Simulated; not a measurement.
# InGa15P16: results and run times by method

The system is a periodic cell of composition InGa15P16. A run at the HSE06+SOC level (128 atoms, 1×1×1 k mesh) needed 23 min, on one NVIDIA GB200 GPU and 8 threads of an Arm Neoverse V2.

Cell: 128 atoms, edges of 15.460 Å, angles of 60°, 20.41 Å³ per atom. Single point with forces, populations and analysis of states, run with an electronic-structure code. Settings: plane waves to 420 eV with PAW; a 1×1×1 k mesh; noncollinear spin. HSE06+SOC took 23 min on one NVIDIA GB200 GPU and 8 threads of an Arm Neoverse V2. Result: gap 2.24 eV, largest force 0.083 eV/Å.

Starting cell: 128 atoms, space group P1, edges of 15.457 Å, angles of 60°, 20.40 Å³ per atom. Relaxation of the atoms and part of the cell, run with an electronic-structure code. Further output: populations. Settings: plane waves to 420 eV with PAW; a 1×1×1 shifted k mesh; no spin polarisation. PBEsol took 6.0 s on one NVIDIA GB200 GPU and 8 threads of an Arm Neoverse V2. Result: relaxed volume 20.41 Å³/atom, gap 1.83 eV.

The HSE06+SOC run was launched with `dft run in.yaml --threads 8 --pin off --max-ram 118750MiB --runs-dir r --events-out ev --progress --plain --backend cuda --devices 0, --max-vram 170GiB`.

Each time is the wall time of a single run on a shared host, where other jobs can slow it. Other jobs may have used the GPU too. The program was a development build of December 2026, and later builds may differ in speed. With spin, its times can include a search for a lower state. Gaps are read on the k mesh, which can miss the band edges. Results belong to these settings; their convergence is not shown here.
